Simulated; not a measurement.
# Timings for C2H6BN: r²SCAN and PBE0

C2H6BN (SMILES BC=CN) has 10 atoms, and is taken here as neutral and with spin multiplicity 3, which need not be its ground state. A run at the PBE0/def2-TZVPD level (202 basis functions) needed 13 s, on 2 threads of an AMD EPYC (Zen 3).

Neighbour distances include: C–N 1.34 Å, C–C 1.37 Å, B–C 1.51 Å, N–H 1.01 Å. Single point, run with an electronic-structure code. Settings: def2-TZVPD (202 functions); unrestricted. PBE0 took 13 s on 2 threads of an AMD EPYC (Zen 3). Result: energy −159.13728 hartree.

Another geometry was used too. Neighbour distances include: C–N 1.35 Å, C–C 1.35 Å, B–C 1.51 Å, N–H 1.00 to 1.01 Å. Single point, computed with an electronic-structure code. Settings: def2-SVP (86 functions); unrestricted; no search from other starts. r²SCAN-D4 took 4.2 s on 2 threads of an AMD EPYC (Zen 3). Result: energy −159.05934 hartree.

The PBE0/def2-TZVPD run was launched with `dft run input.yaml --threads 2 --pin off --max-ram 5220MiB --events-out events.jsonl --progress --plain --runs-dir runs`.

Times are wall-clock times, each measured once on a shared host, where other jobs can slow it. The times of the program are those of a development build of December 2026. Unless noted, its times include a search for a lower state from other starts. Results belong to these settings; their convergence is not shown here.
